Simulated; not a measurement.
# What PBE and CCSD(T) cost for C6H17InS

C6H17InS has 25 atoms, and is taken here as neutral and with spin multiplicity 1. A run at the CCSD(T)/def2-TZVPP level finished in 61 s, on one NVIDIA H100 GPU and 4 threads of an AMD EPYC 7R13 (Zen 3).

Neighbour distances include: In–S 2.93 Å, In–C 2.19 to 2.20 Å, C–C 1.52 to 1.53 Å, S–H 1.35 Å. Single points, run with an electronic-structure code. Settings: def2-TZVPP; core potential. Each one ran with one NVIDIA H100 GPU and 4 threads of an AMD EPYC 7R13 (Zen 3).

| Method | Energy (hartree) | Dipole (D) | Wall time | Notes |
| --- | --- | --- | --- | --- |
| PBE-D4 | −826.77585 | 1.97 | 2.5 s | also forces |
| r²SCAN-D4 | −827.17212 | 2.01 | 3.2 s | also forces |
| B3LYP-D4 | −827.41497 | 1.98 | 2.8 s | also forces |
| PBE0-D4 | −826.85455 | 1.99 | 2.6 s | also forces |
| ωB97M-V | −827.04602 | 1.97 | 4.5 s | also forces |
| PBE-QIDH | −826.52015 | – | 3.3 s |  |
| MP2 | −825.48171 | – | 2.7 s |  |
| CCSD(T) | −825.63410 | – | 61 s |  |

No ratio to PBE-D4 is drawn for the higher levels, because of different settings or a GPU on a shared host.

Each time is the wall time of a single run on a shared host, where other jobs can slow it. Other jobs may have used the GPU too. The program was a development build of December 2026, and later builds may differ in speed. Unless noted, its times include a search for a lower state from other starts. The results hold for the settings shown, and need not be converged.
